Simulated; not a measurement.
# How long does HSE06 take for MgAl143N144?

The system is a supercell of composition MgAl143N144 with a charge of −1 per cell. A run at the HSE06 level (288 atoms, 1×1×1 shifted k mesh) finished in 3.9 min, on one NVIDIA GB200 GPU and 8 threads of an Arm Neoverse V2. Every run below took under five minutes.

Cell: 288 atoms, edges of 12.455, 16.180 and 14.951 Å, angles of 90°, 10.46 Å³ per atom. Single points with forces, populations and analysis of states, computed with an electronic-structure code. Settings: a 1×1×1 shifted k mesh; no spin polarisation; symmetry off.
- PBE (plane waves to 420 eV with PAW): 23 s on one NVIDIA H100 GPU and 4 threads of an AMD EPYC 7R13 (Zen 3); gap 4.43 eV, largest force 0.026 eV/Å
- r²SCAN (plane waves to 500 eV with PAW): 33 s on one NVIDIA H100 GPU and 4 threads of an AMD EPYC 7R13 (Zen 3); gap 5.05 eV, largest force 0.065 eV/Å
- HSE06 (plane waves to 420 eV with PAW): 3.9 min on one NVIDIA GB200 GPU and 8 threads of an Arm Neoverse V2; gap 5.80 eV, largest force 0.074 eV/Å

No ratio to PBE is drawn for r²SCAN or HSE06, since the runs differ in hardware or settings. From PBE to HSE06 the gap goes from 4.43 to 5.80 eV.

The HSE06 run was launched with `dft run in.yaml --threads 8 --pin off --max-ram 118750MiB --runs-dir r --events-out ev --progress --plain --backend cuda --devices 0, --max-vram 170GiB`.

Each time is the wall time of a single run on a shared host, where other jobs can slow it. Other jobs may have used the GPU too. The times of the program are those of a development build of December 2026. Gaps lie between the cell's highest filled and lowest empty level on the k mesh. The results hold for the settings shown, and need not be converged.
